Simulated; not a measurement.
# BSiF2: results and run times by method

BSiF2 has 4 atoms, and is taken here with a charge of +1 and with spin multiplicity 3, which need not be its ground state. A run at the CCSD(T)/def2-TZVPP level (135 basis functions) took 25 s, on 1 thread of an Intel Xeon 6975P-C (Granite Rapids).

Neighbour distances: B–Si 2.15 Å, B–F 1.28 Å. Single point, computed with an electronic-structure code. Settings: def2-TZVPP (135 functions); unrestricted. CCSD(T) (8 frozen orbitals) took 25 s on 1 thread of an Intel Xeon 6975P-C (Granite Rapids). Result: energy −513.00114 hartree, correlation energy −0.66558 hartree.

Another geometry was used too. Neighbour distances: B–Si 2.16 Å, B–F 1.29 Å. Single point, run with an electronic-structure code. Settings: def2-SVP (60 functions); unrestricted; no search from other starts. r²SCAN-D4 took 1.3 s on 1 thread of an Intel Xeon 6975P-C (Granite Rapids). Result: energy −513.30967 hartree.

The CCSD(T)/def2-TZVPP run was launched with `dft run input.yaml --threads 1 --pin off --max-ram 2610MiB --events-out events.jsonl --progress --plain --runs-dir runs`.

Times are wall-clock times, each measured once on a host shared with other jobs, which makes it rough. The program was a development build of December 2026, and later builds may differ in speed. Unless noted, its times include a search for a lower state from other starts. Results belong to these settings; their convergence is not shown here.
